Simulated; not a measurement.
# Timings for CH3BrGeZn: HF and r²SCAN

CH3BrGeZn has 7 atoms, and is taken here as neutral and with spin multiplicity 1. A run at the r²SCAN-D4/def2-SVP level (124 basis functions) finished in 2.8 s, on 2 threads of an Intel Xeon at 2.7 GHz.

Neighbour distances include: Ge–Br 2.61 Å, Zn–Br 2.57 Å, Ge–C 2.11 Å, Zn–C 1.99 Å. Single points, run with an electronic-structure code. Hardware for each run: 2 threads of an Intel Xeon at 2.7 GHz.

| Method | Basis | Energy (hartree) | Wall time | Notes |
| --- | --- | --- | --- | --- |
| r²SCAN-D4 | def2-SVP (124 functions) | −6469.54892 | 2.8 s | no search from other starts |
| HF | STO-3G (62 functions) | −6392.87607 | 4.5 s |  |

No ratio is drawn from the two times, since the runs differ in settings.

The r²SCAN-D4/def2-SVP run was launched with `dft run input.yaml --threads 2 --pin off --max-ram 4350MiB --events-out events.jsonl --progress --plain --runs-dir runs`.

Each time is the wall time of a single run on a shared host, where other jobs can slow it. The program was a development build of December 2026, and later builds may differ in speed. Unless noted, its times include a search for a lower state from other starts. Results belong to these settings; their convergence is not shown here.
